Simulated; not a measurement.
# How long does CCSD(T) take for Na2Cl2?

Na2Cl2 has 4 atoms, and is taken here as neutral and with spin multiplicity 5, which need not be its ground state. A run at the CCSD(T)/def2-TZVPP level (148 basis functions) needed 1.7 min, on 4 threads of an Arm Neoverse V1, building on an earlier run. Every run below took under five minutes.

No bond of normal length joins Na, Na, Cl and Cl, which come within 4.09 Å. Single points, computed with an electronic-structure code. Settings: unrestricted; no search from other starts. Each one ran with 4 threads of an Arm Neoverse V1.

| Method | Basis | Energy (hartree) | Correlation energy (hartree) | Wall time | Notes |
| --- | --- | --- | --- | --- | --- |
| PBE-D4 | def2-TZVP (138 functions) | −1244.24954 | – | 6.0 s | started from an earlier run |
| B97M-V | def2-TZVP (138 functions) | −1244.52592 | – | 28 s | started from an earlier run |
| r²SCAN-D4 | def2-TZVP (138 functions) | −1244.72780 | – | 18 s | started from an earlier run |
| HF | STO-3G (36 functions) | −1228.42157 | – | 0.57 s |  |
| B3LYP-D4 | def2-TZVP (138 functions) | −1244.92949 | – | 13 s | started from an earlier run |
| HSE06-D4 | def2-TZVP (138 functions) | −1244.32944 | – | 11 s | started from an earlier run |
| PBE0-D4 | def2-TZVP (138 functions) | −1244.35500 | – | 11 s | started from an earlier run |
| B2PLYP | def2-TZVP (138 functions) | −1244.45425 | – | 12 s | 12 frozen orbitals; started from an earlier run |
| MP2 | def2-TZVP (138 functions) | −1243.29373 | −0.64388 | 4.3 s | 12 frozen orbitals; started from an earlier run |
| RPA@PBE | def2-TZVP (138 functions) | −1243.71628 | −1.09516 | 7.0 s | 12 frozen orbitals; started from an earlier run |
| CCSD(T) | def2-TZVPP (148 functions) | −1243.37476 | −0.72483 | 1.7 min | 12 frozen orbitals; started from an earlier run |

No ratio to PBE-D4/def2-TZVP is drawn for the higher levels, because of different settings or a start from an earlier run.

The CCSD(T)/def2-TZVPP run was launched with `dft run in.yaml --threads 4 --pin off --events-out ev --progress --plain --max-ram 3916MiB`.

Each time is the wall time of a single run on a shared host, where other jobs can slow it. The program was a development build of December 2026, and later builds may differ in speed. The results hold for the settings shown, and need not be converged.
